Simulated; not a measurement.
# AlSiH2O at 2 levels of theory: results, times and hardware

AlSiH2O (SMILES [AlH2][O+]=[Si]) has 5 atoms, and is taken here with a charge of +1 and with spin multiplicity 3, which need not be its ground state. A run at the PBE0/def2-TZVPD level (144 basis functions) took 9.9 s, on 2 threads of an Intel Xeon 6975P-C (Granite Rapids).

Neighbour distances: Si–O 1.55 Å, Al–O 1.81 Å, Al–H 1.56 Å. Single point, run with an electronic-structure code. Settings: def2-TZVPD (144 functions); unrestricted. PBE0 took 9.9 s on 2 threads of an Intel Xeon 6975P-C (Granite Rapids). Result: energy −607.70088 hartree.

Another geometry was used too. Neighbour distances: Si–O 1.54 Å, Al–O 1.78 Å, Al–H 1.52 Å. Single point, computed with an electronic-structure code. Settings: def2-SVP (60 functions); unrestricted; no search from other starts. r²SCAN-D4 took 1.5 s on 2 threads of an Intel Xeon 6975P-C (Granite Rapids). Result: energy −607.64822 hartree.

The PBE0/def2-TZVPD run was launched with `dft run input.yaml --threads 2 --pin off --max-ram 4350MiB --events-out events.jsonl --progress --plain --runs-dir runs`.

Each time is the wall time of a single run on a host shared with other jobs, which makes it rough. The times of the program are those of a development build of December 2026. Unless noted, its times include a search for a lower state from other starts. The results hold for the settings shown, and need not be converged.
